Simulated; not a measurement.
# Timings for C6H11ClO2: r²SCAN, PBE0 and more

C6H11ClO2 (SMILES CC(CCl)C(C)OC=O) has 20 atoms, and is taken here as neutral and with spin multiplicity 1. A run at the PBE0-D4/def2-TZVP level (351 basis functions) took 7.8 s, on 4 threads of an Intel Xeon Platinum 8488C (Sapphire Rapids).

Neighbour distances: C–Cl 1.78 Å, C–O 1.20 to 1.44 Å, C–C 1.52 to 1.54 Å, C–H 1.09 to 1.10 Å. Single points, run with an electronic-structure code. Each run used 4 threads of an Intel Xeon Platinum 8488C (Sapphire Rapids).
- r²SCAN-D4 (def2-SVP, 185 functions; no search from other starts): 1.7 s; energy −845.24848 hartree
- HF (STO-3G, 60 functions): 0.30 s; energy −833.11359 hartree

No cost ratio is given, since the runs differ in settings.

Another geometry was used too. Neighbour distances: C–Cl 1.81 Å, C–O 1.20 to 1.46 Å, C–C 1.52 to 1.54 Å, C–H 1.10 to 1.11 Å. Single point, computed with an electronic-structure code. Settings: def2-TZVP (351 functions). PBE0-D4 took 7.8 s on 4 threads of an Intel Xeon Platinum 8488C (Sapphire Rapids). Result: energy −845.50424 hartree.

The PBE0-D4/def2-TZVP run was launched with `dft run input.yaml --threads 4 --pin off --max-ram 8700MiB --events-out events.jsonl --progress --plain --runs-dir runs`.

Each time is the wall time of a single run on a shared host, where other jobs can slow it. The times of the program are those of a development build of December 2026. Unless noted, its times include a search for a lower state from other starts. Results belong to these settings; their convergence is not shown here.
